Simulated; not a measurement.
# Timings for BSiH3ClF: LDA, CCSD(T) and more

BSiH3ClF (SMILES FB[SiH2]Cl) has 7 atoms, and is taken here as neutral and with spin multiplicity 1. A run at the CCSD(T)/def2-TZVPP level (188 basis functions) took 47 s, on 2 threads of an Arm Neoverse V2. Every run below took under a minute.

Neighbour distances include: Si–Cl 2.06 Å, B–Si 2.03 Å, B–F 1.32 Å, Si–H 1.49 Å. Single points, run with an electronic-structure code. Hardware for each run: 2 threads of an Arm Neoverse V2.

| Method | Basis | Energy (hartree) | Correlation energy (hartree) | HOMO–LUMO gap (eV) | Dipole (D) | Wall time | Notes |
| --- | --- | --- | --- | --- | --- | --- | --- |
| LDA | def2-TZVPP (188 functions) | −872.75083 | – | 3.70 | – | 1.4 s |  |
| revPBE-D4 | def2-TZVPP (188 functions) | −876.16651 | – | 3.95 | – | 2.2 s |  |
| B97M-V | def2-TZVPP (188 functions) | −876.12337 | – | 4.42 | – | 9.0 s |  |
| r²SCAN-D4 | def2-TZVPP (188 functions) | −876.22602 | – | 4.46 | 1.64 | 4.9 s | also forces |
| HF | aug-pcseg-2 (261 functions) | −874.46112 | – | – | 2.05 | 2.4 s | density fitting; also forces |
| HSE06-D4 | def2-TZVPP (188 functions) | −875.91840 | – | 5.39 | – | 2.7 s |  |
| PBE0-D4 | def2-TZVPP (188 functions) | −875.93898 | – | 6.18 | – | 3.1 s |  |
| ωB97X-V | def2-TZVPP (188 functions) | −876.18984 | – | 10.79 | – | 9.0 s |  |
| B2PLYP | def2-TZVPP (188 functions) | −876.01266 | – | – | – | 4.9 s | 12 frozen orbitals |
| MP2 | def2-QZVPP (344 functions) | −875.20636 | −0.71271 | – | – | 16 s | 12 frozen orbitals |
| RPA@PBE | def2-TZVPP (188 functions) | −875.51064 | −1.09683 | – | – | 4.2 s | 12 frozen orbitals |
| CCSD(T) | def2-TZVPP (188 functions) | −875.18746 | −0.72128 | – | – | 47 s | 12 frozen orbitals |

With matching settings and hardware, B2PLYP/def2-TZVPP took about 2.2 times as long as revPBE-D4/def2-TZVPP, RPA@PBE/def2-TZVPP about 1.9 times and CCSD(T)/def2-TZVPP about 21 times. No ratio to revPBE-D4/def2-TZVPP is drawn for r²SCAN-D4/def2-TZVPP or MP2/def2-QZVPP, since the runs differ in settings.

The CCSD(T)/def2-TZVPP run was launched with `dft run in.yaml --threads 2 --pin off --events-out ev --progress --plain --max-ram 4352MiB`.

Each time is the wall time of a single run on a shared host, where other jobs can slow it. The program was a development build of December 2026, and later builds may differ in speed. Unless noted, its times include a search for a lower state from other starts. Results belong to these settings; their convergence is not shown here.
